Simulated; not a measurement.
# The cost of calculations on NbHOCl4

NbHOCl4 has 7 atoms, and is taken here as neutral and with spin multiplicity 3, which need not be its ground state. A run at the PBE0/def2-SVPD level (173 basis functions) took 25 s, on 2 threads of an Intel Xeon 6975P-C (Granite Rapids). Every run below took under a minute.

Neighbour distances: Nb–Cl 2.29 to 2.59 Å, Nb–O 1.76 Å, O–H 0.96 Å. Single points, computed with an electronic-structure code. Settings: unrestricted. Hardware for each run: 2 threads of an Intel Xeon 6975P-C (Granite Rapids).
- r²SCAN-D4 (def2-SVP, 122 functions; no search from other starts; core potential): 3.6 s; energy −1973.02803 hartree
- HF (STO-3G, 69 functions): 4.5 s; energy −5609.03778 hartree

No ratio is drawn from the two times, since the runs differ in settings.

Another geometry was used too. Neighbour distances: Nb–Cl 2.28 to 2.34 Å, Nb–O 1.85 Å, O–H 0.97 Å. Single point, run with an electronic-structure code. Settings: def2-SVPD (173 functions); unrestricted; core potential. PBE0 took 25 s on 2 threads of an Intel Xeon 6975P-C (Granite Rapids). Result: energy −1972.46760 hartree.

The PBE0/def2-SVPD run was launched with `dft run input.yaml --threads 2 --pin off --max-ram 5220MiB --events-out events.jsonl --progress --plain --runs-dir runs`.

Times are wall-clock times, each measured once on a host shared with other jobs, which makes it rough. The times of the program are those of a development build of December 2026. Unless noted, its times include a search for a lower state from other starts. Results belong to these settings; their convergence is not shown here.
